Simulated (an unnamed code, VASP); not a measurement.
# BeZn3TeSe3 at 2 levels of theory: results, times and hardware

The system is an interface cell of composition BeZn3TeSe3. A run at the HSE06 level (8 atoms, 4×4×1 k mesh) finished in 22 min in VASP, with 4 MPI ranks on an Intel Xeon Platinum 8375C (Ice Lake).

Cell: 8 atoms, edges of 3.963, 3.963 and 11.306 Å, angles of 90°. Single points with forces and stress, run with VASP 6.6.1. Settings: plane waves to 520 eV with PAW (Be, Se, Te, Zn); no spin polarisation.

| Method | k mesh | Gap (eV) | Largest force (eV/Å) | Wall time | Hardware | Notes |
| --- | --- | --- | --- | --- | --- | --- |
| PBEsol | 6×6×2 | 1.33 | 0.010 | 2.8 min | 1 MPI rank, AMD EPYC (Zen 5) | also fields on a grid |
| HSE06 | 4×4×1 | 2.40 | 0.160 | 22 min | 4 MPI ranks, Intel Xeon Platinum 8375C (Ice Lake) |  |

No cost ratio is given, since the runs differ in hardware and settings. The time of HSE06 includes a first step with PBE, which took 36 s.

The cell is the same as above. Single point with forces, populations and analysis of states, run with the unnamed code. Settings: plane waves to 420 eV with PAW; a 4×4×1 k mesh; no spin polarisation. HSE06 result: gap 2.41 eV, largest force 0.164 eV/Å.

Each step of the HSE06 (VASP) run was launched with `mpirun -np 4 vasp_std > vasp.out`.

Each time is the wall time of a single run on a host shared with other jobs, which makes it rough. The unnamed code was a development build of December 2026. Gaps lie between the cell's highest filled and lowest empty level on the k mesh. Results belong to these settings; their convergence is not shown here.
